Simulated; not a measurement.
# The cost of calculations on CH5FGaNO

CH5FGaNO has 10 atoms, and is taken here with a charge of +1 and with spin multiplicity 2. A run at the PBE-QIDH/ANO-RCC-VTZP level (233 basis functions) took 17 s, on 4 threads of an Arm Neoverse V2.

Neighbour distances include: Ga–F 1.74 Å, Ga–O 1.77 Å, Ga–N 1.80 Å, C–O 1.41 Å. Single points, computed with an electronic-structure code. Settings: unrestricted. Each one ran with 4 threads of an Arm Neoverse V2.

| Method | Basis | Energy (hartree) | Wall time | Notes |
| --- | --- | --- | --- | --- |
| r²SCAN50 | def2-mTZVP (132 functions) | −2195.32395 | 21 s |  |
| PBE-QIDH | ANO-RCC-VTZP (233 functions) | −2213.96080 | 17 s | 13 frozen orbitals |

No cost ratio is given, since the runs differ in settings.

The PBE-QIDH/ANO-RCC-VTZP run was launched with `dft run in.yaml --threads 4 --pin off --events-out ev --progress --plain --max-ram 10444MiB`.

Each time is the wall time of a single run on a shared host, where other jobs can slow it. The program was a development build of December 2026, and later builds may differ in speed. Unless noted, its times include a search for a lower state from other starts. The results hold for the settings shown, and need not be converged.
